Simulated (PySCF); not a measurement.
# C4H6BNO3 at 2 levels of theory: results, times and hardware

C4H6BNO3 (SMILES C#CC(=O)NCB(O)O) has 15 atoms, and is taken here as neutral and with spin multiplicity 1. An NMR calculation at the PBE0/pcSseg-1 level (183 basis functions) took 38 s in PySCF, on 1 thread of an Intel Xeon Platinum 8488C (Sapphire Rapids). Every run below took under a minute.

Neighbour distances include: C–O 1.22 Å, C–N 1.34 to 1.46 Å, B–O 1.34 to 1.35 Å, C–C 1.20 to 1.45 Å. NMR calculations, run with PySCF 2.14.0 (with in-house routines). Settings: pcSseg-1 (183 functions); density fitting. Hardware for each run: 1 thread of an Intel Xeon Platinum 8488C (Sapphire Rapids).
- BP86: 38 s; mean C shielding 95.2 ppm, mean H shielding 27.38 ppm, HOMO–LUMO gap 4.24 eV
- PBE0 (also field gradients and fields on a grid): 38 s; mean C shielding 97.8 ppm, mean H shielding 27.38 ppm, HOMO–LUMO gap 6.46 eV

No ratio is drawn from the two times, since the runs differ in settings.

Each time is the wall time of a single run on a host shared with other jobs, which makes it rough. The results hold for the settings shown, and need not be converged.
